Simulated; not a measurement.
CH5B2FO at 2 levels of theory: results, times and hardware

CH5B2FO has 10 atoms, and is taken here with a charge of −1 and with spin multiplicity 2. A run at the r²SCANh/def2-SVP level (95 basis functions) needed 8.5 s, on 2 threads of an Intel Xeon Platinum 8581C (Emerald Rapids).

Neighbour distances include: B–F 1.33 Å, B–O 1.35 Å, B–C 1.54 to 1.58 Å, O–H 0.96 Å. Single points, computed with an electronic-structure code. Settings: unrestricted. Each one ran with 2 threads of an Intel Xeon Platinum 8581C (Emerald Rapids).

Method   Basis                         Energy (hartree)  Wall time  Notes
LDA      x2c-TZVPPall (225 functions)  −264.13411        2.8 s      density fitting
r²SCANh  def2-SVP (95 functions)       −265.61952        8.5 s      also forces

No ratio is drawn from the two times, since the runs differ in settings.

The r²SCANh/def2-SVP run was launched with:
    dft run in.yaml --threads 2 --pin off --events-out ev --progress --plain --max-ram 4352MiB

Each time is the wall time of a single run on a shared host, where other jobs can slow it. The program was a development build of December 2026, and later builds may differ in speed. Unless noted, its times include a search for a lower state from other starts. The results hold for the settings shown, and need not be converged.
